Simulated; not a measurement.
# C2H11PSSi2: results and run times by method

C2H11PSSi2 (SMILES C[SiH2]S[SiH](C)P) has 17 atoms, and is taken here as neutral and with spin multiplicity 1. A run at the CCSD(T)/def2-SVP level (155 basis functions) finished in 23 s, on 4 threads of an Arm Neoverse V1. Every run below took under a minute.

Neighbour distances include: Si–S 2.17 Å, Si–P 2.29 Å, Si–C 1.88 Å, P–H 1.43 Å. Single points, computed with an electronic-structure code. Each run used 4 threads of an Arm Neoverse V1.
- MP2 (def2-TZVPP, 384 functions; 22 frozen orbitals): 11 s; energy −1399.37873 hartree, correlation energy −0.94117 hartree
- CCSD(T) (def2-SVP, 155 functions; 22 frozen orbitals): 23 s; energy −1398.74736 hartree, correlation energy −0.86213 hartree

No ratio is drawn from the two times, since the runs differ in settings.

Another geometry was used too. Neighbour distances include: Si–S 2.16 Å, Si–P 2.25 Å, Si–C 1.89 to 1.90 Å, P–H 1.38 Å. Single point, run with an electronic-structure code. Settings: def2-SVP (155 functions); no search from other starts. r²SCAN-D4 took 2.3 s on 4 threads of an Arm Neoverse V1. Result: energy −1400.81306 hartree.

The CCSD(T)/def2-SVP run was launched with `dft run input.yaml --threads 4 --pin off --max-ram 7830MiB --events-out events.jsonl --progress --plain --runs-dir runs`.

Each time is the wall time of a single run on a shared host, where other jobs can slow it. The times of the program are those of a development build of December 2026. Unless noted, its times include a search for a lower state from other starts. The results hold for the settings shown, and need not be converged.
